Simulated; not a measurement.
# Timings for InBSiH3F: HF and r²SCAN

InBSiH3F (SMILES B[SiH-][In+][F]) has 7 atoms, and is taken here as neutral and with spin multiplicity 3, which need not be its ground state. A run at the r²SCAN-D4/def2-SVP level (87 basis functions) took 6.6 s, on 1 thread of an Arm Neoverse V2.

Neighbour distances include: In–Si 3.06 Å, In–F 2.09 Å, B–Si 1.90 Å, Si–H 1.49 Å. Single points, computed with an electronic-structure code. Settings: unrestricted. Each run used 1 thread of an Arm Neoverse V2.

| Method | Basis | Energy (hartree) | Wall time | Notes |
| --- | --- | --- | --- | --- |
| r²SCAN-D4 | def2-SVP (87 functions) | −605.85265 | 6.6 s | no search from other starts; core potential |
| HF | STO-3G (49 functions) | −6092.47465 | 4.5 s |  |

No ratio is drawn from the two times, since the runs differ in settings.

The r²SCAN-D4/def2-SVP run was launched with `dft run input.yaml --threads 1 --pin off --max-ram 2610MiB --events-out events.jsonl --progress --plain --runs-dir runs`.

Each time is the wall time of a single run on a shared host, where other jobs can slow it. The program was a development build of December 2026, and later builds may differ in speed. Unless noted, its times include a search for a lower state from other starts. Results belong to these settings; their convergence is not shown here.
